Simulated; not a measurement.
# What HF and r²SCAN cost for InSi2H6F

InSi2H6F has 10 atoms, and is taken here as neutral and with spin multiplicity 1. A run at the r²SCAN-D4/def2-SVP level (106 basis functions) needed 2.0 s, on 2 threads of an Intel Xeon Platinum 8259CL (Cascade Lake).

Neighbour distances: In–F 2.05 Å, Si–Si 2.31 Å, Si–H 1.46 to 1.49 Å. No bond of normal length joins InF and Si2H6, which come within 3.06 Å. Single points, computed with an electronic-structure code. Each run used 2 threads of an Intel Xeon Platinum 8259CL (Cascade Lake).

| Method | Basis | Energy (hartree) | HOMO–LUMO gap (eV) | Wall time | Notes |
| --- | --- | --- | --- | --- | --- |
| r²SCAN-D4 | def2-SVP (106 functions) | −872.31048 | 4.60 | 2.0 s | no search from other starts; core potential |
| HF | STO-3G (56 functions) | −6355.56700 | – | 0.72 s |  |

No cost ratio is given, since the runs differ in settings.

The r²SCAN-D4/def2-SVP run was launched with `dft run input.yaml --threads 2 --pin off --max-ram 4350MiB --events-out events.jsonl --progress --plain --runs-dir runs`.

Times are wall-clock times, each measured once on a host shared with other jobs, which makes it rough. The times of the program are those of a development build of December 2026. Unless noted, its times include a search for a lower state from other starts. Results belong to these settings; their convergence is not shown here.
